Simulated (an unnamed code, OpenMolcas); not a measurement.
# Timings for C2H4O: revPBE and more

C2H4O (SMILES CC=O) has 7 atoms, and is taken here as neutral and with spin multiplicity 3, which need not be its ground state.

Neighbour distances: C–O 1.20 Å, C–C 1.49 Å, C–H 1.09 to 1.11 Å. Single points, run with the unnamed code. Each run used 4 threads of an Arm Neoverse V1.
- revPBE (def2-TZVPD, 150 functions; restricted open-shell; density fitting; also forces): 1.7 s; energy −153.71158 hartree, dipole 1.71 D
- B3LYP (def2-SVPD, 95 functions; unrestricted): 0.95 s; energy −153.59227 hartree

No cost ratio is given, since the runs differ in settings.

Neighbour distances: C–O 1.20 Å, C–C 1.49 Å, C–H 1.09 to 1.11 Å. Single point, run with OpenMolcas 26.06. Settings: ANO-XS-VDZP (62 functions); restricted open-shell; DKH2; CCSD(T) (3 frozen orbitals). Result: energy −153.34440 hartree.

The CCSD(T)/ANO-XS-VDZP run was launched with `pymolcas job.input > job.log`.

Times are wall-clock times, each measured once on a shared host, where other jobs can slow it. The times of the unnamed code are those of a development build of December 2026. Unless noted, its times include a search for a lower state from other starts. The results hold for the settings shown, and need not be converged.
